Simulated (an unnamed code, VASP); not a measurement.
# Timings for Si: PBEsol, HSE06 and more

The system is a crystal of composition Si. A run at the HSE06 level (12 atoms, 6×6×2 k mesh) needed 40 s in the unnamed code, on 8 threads of an Intel Xeon 6975P-C (Granite Rapids).

Cell: 12 atoms, space group Cmcm, edges of 5.680, 5.680 and 12.653 Å, angles of 90°, 90° and 140.7°, 21.56 Å³ per atom. Single points with forces and stress, computed with the unnamed code. Settings: no spin polarisation.

| Method | Basis | k mesh | Gap (eV) | Pressure (GPa) | Largest force (eV/Å) | Wall time | Hardware |
| --- | --- | --- | --- | --- | --- | --- | --- |
| PBEsol | PAW (an earlier set), 420 eV | 6×6×2 | 0.43 | 0.0 | 0.014 | 1.6 s | 8 threads, Intel Xeon 6975P-C (Granite Rapids) |
| r²SCAN | PAW (an earlier set), 500 eV | 10×10×4 | 0.70 | 0.6 | 0.051 | 16 s | 8 threads, Intel Xeon Platinum 8488C (Sapphire Rapids) |
| HSE06 | PAW (an earlier set), 420 eV | 6×6×2 | 1.06 | 0.3 | 0.034 | 40 s | 8 threads, Intel Xeon 6975P-C (Granite Rapids) |

No ratio to PBEsol is drawn for r²SCAN or HSE06, since the runs differ in hardware or settings. The gap is 0.63 eV wider with HSE06 than with PBEsol.

Starting cell: 12 atoms, space group Cmcm, edges of 5.685, 5.685 and 12.673 Å, angles of 90°, 90° and 140.6°, 21.64 Å³ per atom. Relaxations of cell and atoms, computed with VASP 6.6.1. Settings: no spin polarisation. Each run used 1 MPI rank on an Intel Xeon.

| Method | Basis | k mesh | Relaxed volume (Å³/atom) | Gap (eV) |
| --- | --- | --- | --- | --- |
| LDA | PAW (Si), 500 eV | 10×10×4 | 21.19 | 0.38 |
| r²SCAN | PAW (Si), 600 eV | 8×8×2 | 21.65 | 0.70 |

The HSE06 run was launched with `dft run input.yaml --threads 8 --pin off --max-ram 22528MiB --backend cpu --events-out ev --progress --plain --runs-dir out`.

Each time is the wall time of a single run on a host shared with other jobs, which makes it rough. The times of the unnamed code are those of a development build of December 2026. Gaps are read on the k mesh, which can miss the band edges. The results hold for the settings shown, and need not be converged.
